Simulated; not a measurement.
# How long does CCSD(T) take for CH8AsBO2?

CH8AsBO2 has 13 atoms, and is taken here as neutral and with spin multiplicity 1. A run at the CCSD(T)/def2-TZVPP level (284 basis functions) took 4.9 min, on 8 threads of an Arm Neoverse V1.

Neighbour distances include: B–As 2.06 Å, B–O 1.36 Å, As–H 1.52 Å, O–H 0.96 Å. No bond of normal length joins BAsH4O2 and CH4, which come within 3.07 Å. The geometry need not be a minimum. Single points, run with an electronic-structure code. Hardware for each run: 8 threads of an Arm Neoverse V1.

| Method | Basis | Energy (hartree) | Correlation energy (hartree) | HOMO–LUMO gap (eV) | Wall time | Notes |
| --- | --- | --- | --- | --- | --- | --- |
| BLYP-D4 | def2-TZVPP (284 functions) | −2454.28941 | – | – | 1.6 s |  |
| PBE-D4 | def2-TZVPP (284 functions) | −2453.69783 | – | – | 1.6 s |  |
| B97M-V | def2-TZVPP (284 functions) | −2453.84953 | – | – | 6.5 s |  |
| r²SCAN-D4 | def2-TZVPP (284 functions) | −2454.17041 | – | – | 3.0 s |  |
| HF | STO-3G (46 functions) | −2423.49888 | – | – | 0.15 s |  |
| B3LYP-D4 | def2-TZVPP (284 functions) | −2454.36589 | – | – | 2.0 s |  |
| PBE0-D4 | def2-TZVPP (284 functions) | −2453.77908 | – | 7.36 | 2.5 s |  |
| ωB97M-V | def2-TZVPP (284 functions) | −2454.07380 | – | – | 6.5 s |  |
| PBE-QIDH | def2-TZVPP (284 functions) | −2453.42350 | – | – | 4.5 s | 13 frozen orbitals |
| MP2 | def2-QZVPP (557 functions) | −2452.78981 | −1.39323 | – | 21 s | 13 frozen orbitals |
| RPA@PBE | def2-TZVPP (284 functions) | −2452.96001 | −1.68426 | – | 5.5 s | 13 frozen orbitals |
| CCSD(T) | def2-TZVPP (284 functions) | −2452.47022 | −1.12935 | – | 4.9 min | 13 frozen orbitals |

At the same numerical settings on the same kind of machine, PBE-QIDH/def2-TZVPP took about 2.9 times as long as PBE-D4/def2-TZVPP, RPA@PBE/def2-TZVPP about 3.6 times and CCSD(T)/def2-TZVPP about 190 times. No ratio to PBE-D4/def2-TZVPP is drawn for MP2/def2-QZVPP, since the runs differ in settings.

The CCSD(T)/def2-TZVPP run was launched with `dft run in.yaml --threads 8 --pin off --events-out ev --progress --plain --max-ram 19148MiB`.

Times are wall-clock times, each measured once on a shared host, where other jobs can slow it. The times of the program are those of a development build of December 2026. Unless noted, its times include a search for a lower state from other starts. Results belong to these settings; their convergence is not shown here.
